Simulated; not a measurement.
ZnHI: results and run times by method

ZnHI (SMILES [ZnH][I]) has 3 atoms, and is taken here as neutral and with spin multiplicity 1. A run at the CCSD(T)/def2-TZVPP level (128 basis functions) finished in 14 s, on 1 thread of an Arm Neoverse V1. Every run below took under a minute.

Neighbour distances: Zn–I 2.44 Å, Zn–H 1.54 Å. Single points, run with an electronic-structure code. Settings: core potential. Each run used 1 thread of an Arm Neoverse V1.

Method   Basis                       Energy (hartree)  Correlation energy (hartree)  HOMO–LUMO gap (eV)  Dipole (D)  Wall time  Notes
PBE0     def2-TZVPD (119 functions)  −2077.51348       –                             6.84                1.24        4.5 s      also forces
CCSD(T)  def2-TZVPP (128 functions)  −2076.35052       −1.25184                      –                   –           14 s       9 frozen orbitals

No ratio is drawn from the two times, since the runs differ in settings.

Neighbour distances at the start: Zn–I 2.44 Å, Zn–H 1.54 Å. Geometry optimisation, computed with an electronic-structure code. Settings: def2-TZVP (104 functions); core potential. r²SCAN-D4 took 29 s on 1 thread of an Intel Xeon Platinum 8259CL (Cascade Lake). Result: energy −2077.85155 hartree, dipole 1.16 D.

The CCSD(T)/def2-TZVPP run was launched with:
    dft run input.yaml --threads 1 --pin off --max-ram 2610MiB --events-out events.jsonl --progress --plain --runs-dir runs

Times are wall-clock times, each measured once on a shared host, where other jobs can slow it. The program was a development build of December 2026, and later builds may differ in speed. Unless noted, its times include a search for a lower state from other starts. Results belong to these settings; their convergence is not shown here.
